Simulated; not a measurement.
# Timings for C3H5NO: BLYP, B2PLYP and more

C3H5NO has 10 atoms, and is taken here with a charge of +1 and with spin multiplicity 2. A run at the B2PLYP/def2-TZVPD level (233 basis functions) needed 2.3 min, on 2 threads of an Arm Neoverse V2. Every run below took under five minutes.

Neighbour distances include: C–O 1.21 Å, C–N 1.35 Å, C–C 1.35 to 1.44 Å, N–H 1.00 Å. Single points, run with an electronic-structure code. Settings: unrestricted. Each run used 2 threads of an Arm Neoverse V2.

| Method | Basis | Energy (hartree) | Wall time | Notes |
| --- | --- | --- | --- | --- |
| BLYP-D3(BJ)-ATM | STO-3G (30 functions) | −243.71366 | 3.7 s | also forces |
| ωB97M-V | cc-pVTZ (220 functions) | −246.95668 | 15 s | no search from other starts |
| B2PLYP | def2-TZVPD (233 functions) | −246.86091 | 2.3 min | 5 frozen orbitals; also forces |

No ratio to BLYP-D3(BJ)-ATM/STO-3G is drawn for ωB97M-V/cc-pVTZ or B2PLYP/def2-TZVPD, since the runs differ in settings.

The B2PLYP/def2-TZVPD run was launched with `dft run in.yaml --threads 2 --pin off --events-out ev --progress --plain --max-ram 4352MiB`.

Each time is the wall time of a single run on a shared host, where other jobs can slow it. The times of the program are those of a development build of December 2026. Unless noted, its times include a search for a lower state from other starts. Results belong to these settings; their convergence is not shown here.
